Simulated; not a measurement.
# What HF and r²SCAN cost for C2H5GeLiO

C2H5GeLiO has 10 atoms, and is taken here as neutral and with spin multiplicity 1. A run at the r²SCAN-D4/def2-SVP level (108 basis functions) took 2.7 s, on 2 threads of an Arm Neoverse V1.

Neighbour distances include: Ge–O 1.77 Å, Ge–C 1.94 Å, Li–Ge 2.87 Å, C–O 1.45 Å. Single points, run with an electronic-structure code. Each run used 2 threads of an Arm Neoverse V1.

| Method | Basis | Energy (hartree) | Wall time | Notes |
| --- | --- | --- | --- | --- |
| r²SCAN-D4 | def2-SVP (108 functions) | −2238.41277 | 2.7 s | no search from other starts |
| HF | STO-3G (43 functions) | −2210.63329 | 0.24 s |  |

No ratio is drawn from the two times, since the runs differ in settings.

The r²SCAN-D4/def2-SVP run was launched with `dft run input.yaml --threads 2 --pin off --max-ram 4350MiB --events-out events.jsonl --progress --plain --runs-dir runs`.

Each time is the wall time of a single run on a host shared with other jobs, which makes it rough. The times of the program are those of a development build of December 2026. Unless noted, its times include a search for a lower state from other starts. The results hold for the settings shown, and need not be converged.
